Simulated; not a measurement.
# What PBE and CCSD(T) cost for C4H8O2Si

C4H8O2Si (SMILES C#C[SiH](OC)OC) has 15 atoms, and is taken here as neutral and with spin multiplicity 1. A run at the CCSD(T)/def2-TZVPP level (340 basis functions) took 14 s, on one NVIDIA H100 GPU and 2 threads of an AMD EPYC 7R13 (Zen 3).

Neighbour distances include: Si–O 1.62 Å, Si–C 1.83 Å, C–O 1.41 Å, C–C 1.21 Å. Single points, run with an electronic-structure code. Hardware for each run: one NVIDIA H100 GPU and 2 threads of an AMD EPYC 7R13 (Zen 3).

| Method | Basis | Energy (hartree) | Correlation energy (hartree) | HOMO–LUMO gap (eV) | Dipole (D) | Wall time | Notes |
| --- | --- | --- | --- | --- | --- | --- | --- |
| PBE-D4 | def2-TZVPP (340 functions) | −596.80856 | – | 5.51 | 1.58 | 5.5 s | also forces |
| r²SCAN-D4 | def2-TZVPP (340 functions) | −597.13310 | – | 6.08 | 1.68 | 6.0 s | also forces |
| PBE0-D4 | def2-TZVPP (340 functions) | −596.85503 | – | 8.02 | – | 6.0 s |  |
| ωB97M-V | def2-TZVPP (340 functions) | −597.19110 | – | 12.33 | 1.75 | 7.5 s | also forces |
| ωB97X-V | def2-TZVPP (340 functions) | −597.18542 | – | 12.63 | – | 9.0 s |  |
| B2PLYP | def2-TZVPP (340 functions) | −596.97383 | – | – | – | 4.0 s | 11 frozen orbitals |
| MP2 | def2-QZVPP (652 functions) | −596.30059 | −1.32035 | – | – | 6.5 s | 11 frozen orbitals |
| CCSD(T) | def2-TZVPP (340 functions) | −596.28518 | −1.32890 | – | – | 14 s | 11 frozen orbitals |

No ratio to PBE-D4/def2-TZVPP is drawn for the higher levels, because of different settings or a GPU on a shared host.

The CCSD(T)/def2-TZVPP run was launched with `dft run in.yaml --threads 2 --pin off --events-out ev --progress --plain --max-ram 31744MiB --backend cuda --devices 0, --max-vram 18GiB`.

Times are wall-clock times, each measured once on a host shared with other jobs, which makes it rough. Other jobs may have used the GPU too. The times of the program are those of a development build of December 2026. Unless noted, its times include a search for a lower state from other starts. Results belong to these settings; their convergence is not shown here.
